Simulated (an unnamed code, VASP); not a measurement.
# MoPbTe4: PBEsol and r²SCAN

The system is a crystal of composition MoPbTe4. A relaxation of cell and atoms at the r²SCAN+rVV10 level (6 atoms, 6×6×6 k mesh) took 3.3 min in the unnamed code, on 2 threads of an Arm Neoverse V1.

Starting cell: 6 atoms, space group R-3m, edges of 8.938 Å, angles of 31.6°, 29.09 Å³ per atom. Relaxation of cell and atoms, computed with the unnamed code. Settings: plane waves to 500 eV with PAW; a 6×6×6 k mesh; no spin polarisation. r²SCAN+rVV10 took 3.3 min on 2 threads of an Arm Neoverse V1. Result: relaxed volume 29.87 Å³/atom, no gap.

The cell is the same as at the start above. Single point with forces and stress, computed with VASP 6.6.1. Settings: plane waves to 500 eV with PAW (Mo_sv, Pb_d, Te); a 6×6×6 k mesh; no spin polarisation; PBEsol. Result: no gap, pressure 0.0 GPa, largest force 0.013 eV/Å.

The r²SCAN+rVV10 run was launched with `dft run input.yaml --threads 2 --pin off --max-ram 2211MiB --backend cpu --events-out ev --progress --plain --runs-dir out`.

Each time is the wall time of a single run on a shared host, where other jobs can slow it. The unnamed code was a development build of December 2026, and later builds may differ in speed. Results belong to these settings; their convergence is not shown here.
